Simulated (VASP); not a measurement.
# The cost of calculations on ErZn

The system is a crystal of composition ErZn. A run at the r²SCAN level (2 atoms, 8×8×8 k mesh) took 9.4 min in VASP, with 1 MPI rank on an AMD EPYC (Zen 5).

Cell: 2 atoms, space group Pm-3m, edges of 3.508 Å, angles of 90°, 21.58 Å³ per atom. Single points with populations, run with VASP 6.6.1. Settings: an 8×8×8 k mesh; spin-polarised. Each one ran with 1 MPI rank on an AMD EPYC (Zen 5).

| Method | Basis | Gap (eV) | Pressure (GPa) | Net moment (μB) | Wall time | Notes |
| --- | --- | --- | --- | --- | --- | --- |
| LDA | PAW (Er, Zn), 600 eV | none | −2.7 | 2.36 | 1.8 min |  |
| PBEsol | PAW (Er, Zn), 600 eV | none | 0.0 | 2.45 | 2.2 min |  |
| r²SCAN | PAW (Er, Zn), 800 eV | none | 1.0 | 2.80 | 9.4 min | also fields on a grid |

No ratio to LDA is drawn for r²SCAN, since the runs differ in settings. The time of r²SCAN includes a first step with PBE, which took 2.2 min.

Each step of the r²SCAN run was launched with `mpirun -np 1 vasp_std > vasp.out`.

Times are wall-clock times, each measured once on a shared host, where other jobs can slow it. Some runs may not have reached the lowest state. The results hold for the settings shown, and need not be converged.
